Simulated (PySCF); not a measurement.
# H2SO2: results and run times by method

H2SO2 has 5 atoms, and is taken here with a charge of +1 and with spin multiplicity 2. A run at the CCSD(T)/STO-3G level (21 basis functions) took 1.4 s in PySCF, on 1 thread of an Arm Neoverse V1.

Neighbour distances: S–O 1.43 Å, S–H 1.40 Å. Single points, run with PySCF 2.14.0. Settings: STO-3G (21 functions).

| Method | Energy (hartree) | Correlation energy (hartree) | Wall time | Hardware | Notes |
| --- | --- | --- | --- | --- | --- |
| PBE | −542.33584 | – | 12 s | 1 thread, Intel Xeon Platinum 8259CL (Cascade Lake) | unrestricted |
| r²SCAN | −542.59670 | – | 26 s | 1 thread, Intel Xeon Platinum 8259CL (Cascade Lake) | unrestricted |
| B3LYP | −542.62498 | – | 18 s | 1 thread, Intel Xeon Platinum 8259CL (Cascade Lake) | unrestricted |
| PBE0 | −542.37034 | – | 11 s | 1 thread, Intel Xeon Platinum 8259CL (Cascade Lake) | unrestricted |
| B2PLYP | −542.27792 | – | 9.3 s | 1 thread, Arm Neoverse V1 | 7 frozen orbitals; unrestricted |
| MP2 | −541.44153 | −0.16929 | 0.88 s | 1 thread, Intel Xeon Platinum 8259CL (Cascade Lake) | 7 frozen orbitals; unrestricted |
| CISD | −541.45656 | −0.18432 | 0.88 s | 1 thread, Intel Xeon Platinum 8259CL (Cascade Lake) | 7 frozen orbitals; unrestricted |
| CCSD(T) | −541.48459 | −0.21769 | 1.4 s | 1 thread, Arm Neoverse V1 | 7 frozen orbitals; restricted open-shell |

At the same numerical settings on the same kind of machine, r²SCAN took about 2.3 times as long as PBE, and PBE0 about as long. No ratio to PBE is drawn for some of the others, because of different hardware or settings or a very short run.

The CCSD(T) run was launched with `OMP_NUM_THREADS=1 python job.py`.

Each time is the wall time of a single run on a host shared with other jobs, which makes it rough. The results hold for the settings shown, and need not be converged.
